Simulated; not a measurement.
# The cost of calculations on ZnH3O2Cl

ZnH3O2Cl has 7 atoms, and is taken here as neutral and with spin multiplicity 1. A run at the CCSD(T)/def2-TZVPP level (210 basis functions) finished in 3.0 min, on 4 threads of an Intel Xeon at 2.5 GHz. Every run below took under five minutes.

Neighbour distances include: Zn–Cl 2.11 Å, Zn–O 1.96 Å, O–O 1.42 Å, Zn–H 1.82 Å. No bond of normal length joins ZnH2O2Cl and H, which come within 1.00 Å. The geometry comes from a search for a transition state. Single points, computed with an electronic-structure code. Hardware for each run: 4 threads of an Intel Xeon at 2.5 GHz.

| Method | Basis | Energy (hartree) | Correlation energy (hartree) | HOMO–LUMO gap (eV) | Wall time | Notes |
| --- | --- | --- | --- | --- | --- | --- |
| BLYP-D4 | def2-TZVPP (210 functions) | −2391.91616 | – | – | 10 s |  |
| PBE-D4 | def2-TZVPP (210 functions) | −2391.24137 | – | – | 11 s |  |
| B97M-V | def2-TZVPP (210 functions) | −2391.31810 | – | – | 22 s |  |
| r²SCAN-D4 | def2-TZVPP (210 functions) | −2391.72885 | – | – | 14 s |  |
| HF | STO-3G (40 functions) | −2361.11881 | – | – | 3.5 s |  |
| B3LYP-D4 | def2-TZVPP (210 functions) | −2391.91597 | – | – | 11 s |  |
| PBE0-D4 | def2-TZVPP (210 functions) | −2391.28282 | – | 6.86 | 14 s |  |
| ωB97M-V | def2-TZVPP (210 functions) | −2391.66847 | – | – | 23 s |  |
| PBE-QIDH | def2-TZVPP (210 functions) | −2390.92331 | – | – | 23 s | 16 frozen orbitals |
| MP2 | def2-QZVPP (374 functions) | −2390.10967 | −1.30732 | – | 56 s | 16 frozen orbitals |
| RPA@PBE | def2-TZVPP (210 functions) | −2390.39856 | −1.74755 | – | 18 s | 16 frozen orbitals |
| CCSD(T) | def2-TZVPP (210 functions) | −2389.97127 | −1.23197 | – | 3.0 min | 16 frozen orbitals |

No ratio to PBE-D4/def2-TZVPP is drawn for the higher levels, because of different settings or possibly different loads on the hosts.

The CCSD(T)/def2-TZVPP run was launched with `dft run in.yaml --threads 4 --pin off --events-out ev --progress --plain --max-ram 9574MiB`.

Each time is the wall time of a single run on a host shared with other jobs, which makes it rough. The program was a development build of December 2026, and later builds may differ in speed. Unless noted, its times include a search for a lower state from other starts. Results belong to these settings; their convergence is not shown here.
